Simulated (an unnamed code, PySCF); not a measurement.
# C2H8NPSi2: results and run times by method

C2H8NPSi2 (SMILES N[SiH2]C#C[SiH2]P) has 14 atoms, and is taken here as neutral and with spin multiplicity 1. A run at the CCSD(T)/def2-SVP level (136 basis functions) needed 10 s in the unnamed code, on 4 threads of an Arm Neoverse V2.

Neighbour distances include: Si–P 2.28 Å, Si–N 1.73 Å, Si–C 1.83 to 1.85 Å, C–C 1.23 Å. Single points, run with the unnamed code. Each one ran with 4 threads of an Arm Neoverse V2.
- MP2 (def2-TZVPP, 331 functions; 18 frozen orbitals): 6.0 s; energy −1054.44738 hartree, correlation energy −0.91272 hartree
- CCSD(T) (def2-SVP, 136 functions; 18 frozen orbitals): 10 s; energy −1053.88288 hartree, correlation energy −0.83273 hartree

No cost ratio is given, since the runs differ in settings.

Another geometry was used too. Neighbour distances include: Si–P 2.25 Å, Si–N 1.72 Å, Si–C 1.85 to 1.86 Å, C–C 1.21 Å. TDDFT calculation with polarisability and fields on a grid, computed with PySCF 2.14.0 (with in-house routines). Settings: def2-SVPD (196 functions); density fitting; PBE0 (6 singlets and 2 triplets). Result: lowest singlet excitation 5.31 eV, HOMO–LUMO gap 6.66 eV.

Neighbour distances include: Si–P 2.25 Å, Si–N 1.72 Å, Si–C 1.85 to 1.86 Å, C–C 1.21 Å. Single point, run with the unnamed code. Settings: def2-SVP (136 functions); no search from other starts. r²SCAN-D4 took 1.4 s on 4 threads of an Arm Neoverse V2. Result: energy −1055.54302 hartree.

The CCSD(T)/def2-SVP run was launched with `dft run input.yaml --threads 4 --pin off --max-ram 7830MiB --events-out events.jsonl --progress --plain --runs-dir runs`.

Times are wall-clock times, each measured once on a host shared with other jobs, which makes it rough. The times of the unnamed code are those of a development build of December 2026. Unless noted, its times include a search for a lower state from other starts. The results hold for the settings shown, and need not be converged.
